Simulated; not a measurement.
What HF and r²SCAN cost for CH7LiN2Si

CH7LiN2Si has 12 atoms, and is taken here as neutral and with spin multiplicity 1. A run at the r²SCAN-D4/def2-SVP level (104 basis functions) needed 2.5 s, on 2 threads of an Arm Neoverse V1. Every run below took under ten seconds.

Neighbour distances include: Si–N 1.69 Å, C–N 1.42 to 1.48 Å, Li–N 1.80 to 2.09 Å, Li–C 2.35 Å. Single points, run with an electronic-structure code. Hardware for each run: 2 threads of an Arm Neoverse V1.

Method     Basis                     Energy (hartree)  Wall time  Notes
r²SCAN-D4  def2-SVP (104 functions)  −448.53625        2.5 s      no search from other starts
HF         STO-3G (36 functions)     −441.93649        0.16 s

No ratio is drawn from the two times, since the runs differ in settings.

The r²SCAN-D4/def2-SVP run was launched with:
    dft run input.yaml --threads 2 --pin off --max-ram 4350MiB --events-out events.jsonl --progress --plain --runs-dir runs

Each time is the wall time of a single run on a shared host, where other jobs can slow it. The program was a development build of December 2026, and later builds may differ in speed. Unless noted, its times include a search for a lower state from other starts. Results belong to these settings; their convergence is not shown here.
